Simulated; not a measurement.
# What r²SCAN and CCSD(T) cost for BNH4S2

BNH4S2 (SMILES [NH3+][BH-]1SS1) has 8 atoms, and is taken here as neutral and with spin multiplicity 1. A run at the CCSD(T)/def2-TZVP level (160 basis functions) took 24 s, on 2 threads of an Intel Xeon at 2.7 GHz. Every run below took under a minute.

Neighbour distances include: S–S 2.08 Å, B–S 1.85 Å, B–N 1.63 Å, N–H 1.02 Å. Single points, run with an electronic-structure code. Each run used 2 threads of an Intel Xeon at 2.7 GHz.

| Method | Basis | Energy (hartree) | Wall time | Notes |
| --- | --- | --- | --- | --- |
| r²SCAN-D4 | def2-SVP (84 functions) | −878.03154 | 1.3 s | no search from other starts |
| HF | STO-3G (32 functions) | −866.81107 | 0.22 s |  |

No cost ratio is given, since the runs differ in settings.

Another geometry was used too. Neighbour distances include: S–S 2.17 Å, B–S 1.87 Å, B–N 1.62 Å, N–H 1.02 Å. Single point, run with an electronic-structure code. Settings: def2-TZVP (160 functions). CCSD(T) (12 frozen orbitals) took 24 s on 2 threads of an Intel Xeon at 2.7 GHz. Result: energy −877.36606 hartree, correlation energy −0.74664 hartree.

The CCSD(T)/def2-TZVP run was launched with `dft run input.yaml --threads 2 --pin off --max-ram 4350MiB --events-out events.jsonl --progress --plain --runs-dir runs`.

Times are wall-clock times, each measured once on a host shared with other jobs, which makes it rough. The program was a development build of December 2026, and later builds may differ in speed. Unless noted, its times include a search for a lower state from other starts. The results hold for the settings shown, and need not be converged.
